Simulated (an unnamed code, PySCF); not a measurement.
What PBE and B3LYP cost for C4H7F

C4H7F (SMILES CCC=CF) has 12 atoms, and is taken here as neutral and with spin multiplicity 1. An NMR calculation at the B3LYP/pcSseg-2 level (278 basis functions) took 23 s in PySCF, on 1 thread of an Arm Neoverse V2.

Neighbour distances: C–F 1.34 Å, C–C 1.33 to 1.53 Å, C–H 1.09 to 1.10 Å. NMR calculations, computed with PySCF 2.14.0 (with in-house routines). Settings: pcSseg-2 (278 functions); density fitting. Hardware for each run: 1 thread of an Arm Neoverse V2.

Method   Mean C shielding (ppm)  Mean H shielding (ppm)  HOMO–LUMO gap (eV)  Wall time
BP86     99.3                    28.50                   5.44                35 s
PBE      99.2                    28.43                   5.41                35 s
B3LYP    98.3                    28.66                   7.09                23 s
PBE0     104.0                   28.54                   7.57                26 s
ωB97X-D  103.9                   28.66                   11.20               29 s

At the same numerical settings on the same kind of machine, B3LYP took about 0.66 times as long as PBE. A ratio under one can come from fewer iterations or a quieter host. No ratio to PBE is drawn for PBE0 or ωB97X-D, because of possibly different loads on the hosts.

Another geometry was used too. Neighbour distances: C–F 1.35 Å, C–C 1.32 to 1.53 Å, C–H 1.08 to 1.09 Å. Single point, run with PySCF 2.14.0. Settings: 6-31G* (84 functions). G₀W₀@PBE0 took 14 s on 1 thread of an Arm Neoverse V1. Result: HOMO–LUMO gap 12.89 eV.

The GW gap is that between quasiparticle levels.

Neighbour distances: C–F 1.35 Å, C–C 1.32 to 1.53 Å, C–H 1.08 to 1.09 Å. Single point, computed with the unnamed code. Settings: def2-SVP (105 functions); no search from other starts. r²SCAN-D4 result: energy −256.11622 hartree.

The r²SCAN-D4/def2-SVP run was launched with:
    dft run input.yaml --threads 2 --pin off --max-ram 4350MiB --events-out events.jsonl --progress --plain --runs-dir runs

Times are wall-clock times, each measured once on a host shared with other jobs, which makes it rough. Results belong to these settings; their convergence is not shown here.
